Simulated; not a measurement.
CHAlP: results and run times by method

CHAlP has 4 atoms, and is taken here as neutral and with spin multiplicity 2. A run at the MRCISD+Q(9,9)/cc-pVDZ level (55 basis functions) needed 53 s, on 1 thread of an Arm Neoverse V1.

Neighbour distances: Al–P 2.15 Å, Al–C 1.90 Å, P–H 1.44 Å. Single points, computed with an electronic-structure code. Settings: cc-pVDZ (55 functions). Each run used 1 thread of an Arm Neoverse V1.

Method         Energy (hartree)  Correlation energy (hartree)  Dipole (D)  Wall time  Notes
PBE            −621.91941        –                             –           21 s       unrestricted
r²SCAN         −622.18769        –                             0.52        72 s       unrestricted; also forces
HF             −620.91620        –                             –           9.0 s      unrestricted
B3LYP          −622.29812        –                             –           28 s       unrestricted
CAM-B3LYP      −622.23195        –                             –           37 s       unrestricted
HSE06          −621.95301        –                             –           43 s       unrestricted
B2PLYP         −621.96026        –                             –           29 s       11 frozen orbitals; unrestricted
RPA@PBE        −621.35694        −0.49352                      –           27 s       11 frozen orbitals; unrestricted
MRCISD+Q(9,9)  −621.21198        –                             –           53 s       frozen core; restricted open-shell

No ratio to PBE is drawn for the higher levels, because of different settings or searches for a lower state. ⟨S²⟩ of the unrestricted determinant reaches 1.76, against 0.75 for a pure spin state.

The MRCISD+Q(9,9) run was launched with:
    dft run in.yaml --threads 1 --pin off --events-out ev --progress --plain --max-ram 2393MiB

Times are wall-clock times, each measured once on a shared host, where other jobs can slow it. The program was a development build of December 2026, and later builds may differ in speed. Unless noted, its times include a search for a lower state from other starts. The results hold for the settings shown, and need not be converged.
